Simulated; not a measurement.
# What PBE and r²SCAN cost for Be3MnGe2

The system is a crystal of composition Be3MnGe2. A run at the r²SCAN level (6 atoms, 12×12×12 k mesh) finished in 1.9 min, on 1 thread of an Arm Neoverse N1. Every run below took under five minutes.

Cell: 6 atoms, space group R-3m, edges of 4.574 Å, angles of 59.5°, 11.15 Å³ per atom. Single points with forces and stress, run with an electronic-structure code. Settings: a 12×12×12 k mesh; no spin polarisation. Hardware for each run: 1 thread of an Arm Neoverse N1.
- PBE (plane waves to 420 eV with PAW; also bands on a path, DOS, Bader charges, populations and fields on a grid): 4.7 min; no gap, pressure 0.0 GPa, largest force 0.008 eV/Å
- r²SCAN (plane waves to 500 eV with PAW): 1.9 min; no gap, pressure −3.3 GPa, largest force 0.016 eV/Å

No cost ratio is given, since the runs differ in settings.

The r²SCAN run was launched with `dft run input.yaml --threads 1 --pin off --max-ram 2560MiB --backend cpu --events-out ev --progress --plain --runs-dir out`.

Times are wall-clock times, each measured once on a shared host, where other jobs can slow it. The program was a development build of December 2026, and later builds may differ in speed. Results belong to these settings; their convergence is not shown here.
